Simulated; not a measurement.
The cost of calculations on CH2BP

CH2BP (SMILES B1C=P1) has 5 atoms, and is taken here as neutral and with spin multiplicity 1. A run at the CCSD(T)/def2-TZVPP level (132 basis functions) finished in 22 s, on 1 thread of an AMD EPYC (Zen 3).

Neighbour distances include: C–P 1.71 Å, B–P 1.86 Å, B–C 1.46 Å, C–H 1.09 Å. Single points, run with an electronic-structure code. Hardware for each run: 1 thread of an AMD EPYC (Zen 3).

Method   Basis                       Energy (hartree)  Correlation energy (hartree)  HOMO–LUMO gap (eV)  Dipole (D)  Wall time  Notes
PBE0     def2-TZVPD (135 functions)  −405.27518        –                             4.88                0.67        7.5 s      also forces
CCSD(T)  def2-TZVPP (132 functions)  −404.87335        −0.43824                      –                   –           22 s       7 frozen orbitals

No ratio is drawn from the two times, since the runs differ in settings.

Another geometry was used too. Neighbour distances include: C–P 1.72 Å, B–P 1.85 Å, B–C 1.46 Å, C–H 1.07 Å. Single point, computed with an electronic-structure code. Settings: def2-SVP (56 functions); no search from other starts. r²SCAN-D4 took 2.3 s on 1 thread of an AMD EPYC (Zen 3). Result: energy −405.23310 hartree.

The CCSD(T)/def2-TZVPP run was launched with:
    dft run input.yaml --threads 1 --pin off --max-ram 2610MiB --events-out events.jsonl --progress --plain --runs-dir runs

Times are wall-clock times, each measured once on a host shared with other jobs, which makes it rough. The times of the program are those of a development build of December 2026. Unless noted, its times include a search for a lower state from other starts. The results hold for the settings shown, and need not be converged.
